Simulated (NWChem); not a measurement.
# CH3F2OSi at 2 levels of theory: results, times and hardware

CH3F2OSi (SMILES FC(F)O[SiH2]) has 8 atoms, and is taken here as neutral and with spin multiplicity 2. A run at the B3LYP/6-31G* level (85 basis functions) took 89 s in NWChem, on 1 thread of an Intel Xeon Platinum 8259CL (Cascade Lake). Every run below took under five minutes.

Neighbour distances include: Si–O 1.67 Å, C–F 1.36 Å, C–O 1.32 Å, Si–H 1.45 Å. Single points with forces, computed with NWChem 7.3.0. Settings: unrestricted. Hardware for each run: 1 thread of an Intel Xeon Platinum 8259CL (Cascade Lake).

| Method | Basis | Energy (hartree) | Dipole (D) | Wall time | Notes |
| --- | --- | --- | --- | --- | --- |
| HF | 3-21G (55 functions) | −599.05081 | – | 6.0 s |  |
| B3LYP | 6-31G* (85 functions) | −604.28001 | 0.92 | 89 s | Cartesian functions |

No ratio is drawn from the two times, since the runs differ in settings.

The B3LYP/6-31G* run was launched with `nwchem run.nw > run.out`.

Times are wall-clock times, each measured once on a host shared with other jobs, which makes it rough. The results hold for the settings shown, and need not be converged.
